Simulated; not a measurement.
# The cost of calculations on SiNH4O2F

SiNH4O2F has 9 atoms, and is taken here as neutral and with spin multiplicity 1. A run at the r²SCAN-D4/def2-SVP level (94 basis functions) finished in 1.9 s, on 1 thread of an Intel Xeon Platinum 8488C (Sapphire Rapids). Every run below took under ten seconds.

Neighbour distances include: Si–F 1.59 Å, Si–O 1.60 Å, Si–N 1.62 Å, N–O 1.42 Å. No bond of normal length joins SiNH2O2F, H and H, which come within 0.78 Å. Single points, computed with an electronic-structure code. Each one ran with 1 thread of an Intel Xeon Platinum 8488C (Sapphire Rapids).

| Method | Basis | Energy (hartree) | HOMO–LUMO gap (eV) | Wall time | Notes |
| --- | --- | --- | --- | --- | --- |
| r²SCAN-D4 | def2-SVP (94 functions) | −596.39882 | 3.56 | 1.9 s | no search from other starts |
| HF | STO-3G (33 functions) | −587.24288 | – | 0.20 s |  |

No ratio is drawn from the two times, since the runs differ in settings.

The r²SCAN-D4/def2-SVP run was launched with `dft run input.yaml --threads 1 --pin off --max-ram 2610MiB --events-out events.jsonl --progress --plain --runs-dir runs`.

Times are wall-clock times, each measured once on a host shared with other jobs, which makes it rough. The times of the program are those of a development build of December 2026. Unless noted, its times include a search for a lower state from other starts. Results belong to these settings; their convergence is not shown here.
